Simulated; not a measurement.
# How long does PBE0 take for C2H3B2F?

C2H3B2F has 8 atoms, and is taken here as neutral and with spin multiplicity 3, which need not be its ground state. A run at the PBE0/def2-TZVPD level (215 basis functions) finished in 44 s, on 1 thread of an AMD EPYC 7R43 (Zen 3). Every run below took under a minute.

Neighbour distances: B–F 1.33 Å, B–C 1.40 to 1.71 Å, B–B 1.70 Å, C–H 1.08 to 1.10 Å. Single point, run with an electronic-structure code. Settings: def2-TZVPD (215 functions); unrestricted. PBE0 took 44 s on 1 thread of an AMD EPYC 7R43 (Zen 3). Result: energy −227.23911 hartree.

Another geometry was used too. Neighbour distances: B–F 1.33 Å, B–C 1.41 to 1.68 Å, B–B 1.73 Å, C–H 1.07 to 1.08 Å. Single point, run with an electronic-structure code. Settings: def2-SVP (85 functions); unrestricted; no search from other starts. r²SCAN-D4 took 5.7 s on 1 thread of an AMD EPYC 7R43 (Zen 3). Result: energy −227.12762 hartree.

The PBE0/def2-TZVPD run was launched with `dft run input.yaml --threads 1 --pin off --max-ram 2610MiB --events-out events.jsonl --progress --plain --runs-dir runs`.

Times are wall-clock times, each measured once on a shared host, where other jobs can slow it. The times of the program are those of a development build of December 2026. Unless noted, its times include a search for a lower state from other starts. The results hold for the settings shown, and need not be converged.
